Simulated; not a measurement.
# Timings for CH6AlMgN: HF and r²SCAN

CH6AlMgN has 10 atoms, and is taken here as neutral and with spin multiplicity 1. A run at the r²SCAN-D4/def2-SVP level (94 basis functions) took 2.3 s, on 2 threads of an Arm Neoverse V1. Every run below took under ten seconds.

Neighbour distances include: Mg–Al 2.76 Å, Al–N 1.90 Å, Mg–C 2.26 Å, C–N 1.36 Å. Single points, computed with an electronic-structure code. Each run used 2 threads of an Arm Neoverse V1.

| Method | Basis | Energy (hartree) | Wall time | Notes |
| --- | --- | --- | --- | --- |
| r²SCAN-D4 | def2-SVP (94 functions) | −538.60931 | 2.3 s | no search from other starts |
| HF | STO-3G (34 functions) | −530.64931 | 0.14 s |  |

No cost ratio is given, since the runs differ in settings.

The r²SCAN-D4/def2-SVP run was launched with `dft run input.yaml --threads 2 --pin off --max-ram 4350MiB --events-out events.jsonl --progress --plain --runs-dir runs`.

Times are wall-clock times, each measured once on a shared host, where other jobs can slow it. The times of the program are those of a development build of December 2026. Unless noted, its times include a search for a lower state from other starts. Results belong to these settings; their convergence is not shown here.
